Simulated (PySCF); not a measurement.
# C2H8P2SSi2: results and run times by method

C2H8P2SSi2 (SMILES CC(=S)[SiH]1P[SiH2]P1) has 15 atoms, and is taken here as neutral and with spin multiplicity 1. An NMR calculation at the B3LYP/pcSseg-1 level (194 basis functions) needed 59 s in PySCF, on 1 thread of an Intel Xeon Platinum 8259CL (Cascade Lake). Every run below took under five minutes.

Neighbour distances include: Si–P 2.28 to 2.29 Å, C–S 1.63 Å, Si–C 1.91 Å, C–C 1.49 Å. NMR calculations, computed with PySCF 2.14.0 (with in-house routines). Settings: pcSseg-1 (194 functions); density fitting. Each one ran with 1 thread of an Intel Xeon Platinum 8259CL (Cascade Lake).

| Method | Mean C shielding (ppm) | Mean H shielding (ppm) | HOMO–LUMO gap (eV) | Wall time | Notes |
| --- | --- | --- | --- | --- | --- |
| B3LYP | −8.6 | 27.70 | 3.44 | 59 s |  |
| PBE0 | −6.5 | 27.36 | 3.92 | 55 s | continuum solvent, acetonitrile |

No ratio is drawn from the two times, since the runs differ in settings.

Each time is the wall time of a single run on a shared host, where other jobs can slow it. Results belong to these settings; their convergence is not shown here.
